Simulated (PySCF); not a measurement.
# The cost of calculations on NdOF

NdOF has 3 atoms, and is taken here as neutral and with spin multiplicity 1. A run at the B3LYP level (61 basis functions) took 1.7 s in PySCF, on 2 threads of an Arm Neoverse V1, building on an earlier run. Every run below took under ten seconds.

Neighbour distances: Nd–F 2.08 Å, Nd–O 1.86 Å. Single points with forces, run with PySCF 2.14.0. Settings: Nd lcecp-1-SVP with ECP49, O def2-SVP, F def2-SVP (61 functions); density fitting; 3 f electrons in the core, outside the multiplicity; started from an earlier run. Each one ran with 2 threads of an Arm Neoverse V1.

| Method | Energy (hartree) | HOMO–LUMO gap (eV) | Dipole (D) | Wall time |
| --- | --- | --- | --- | --- |
| r²SCAN | −208.89164 | 3.40 | 7.18 | 2.3 s |
| B3LYP | −208.96455 | 4.12 | 7.29 | 1.7 s |

No ratio is drawn from the two times, because of a start from an earlier run.

The B3LYP run was launched with `OMP_NUM_THREADS=2 python run.py`.

Times are wall-clock times, each measured once on a shared host, where other jobs can slow it. The results hold for the settings shown, and need not be converged.
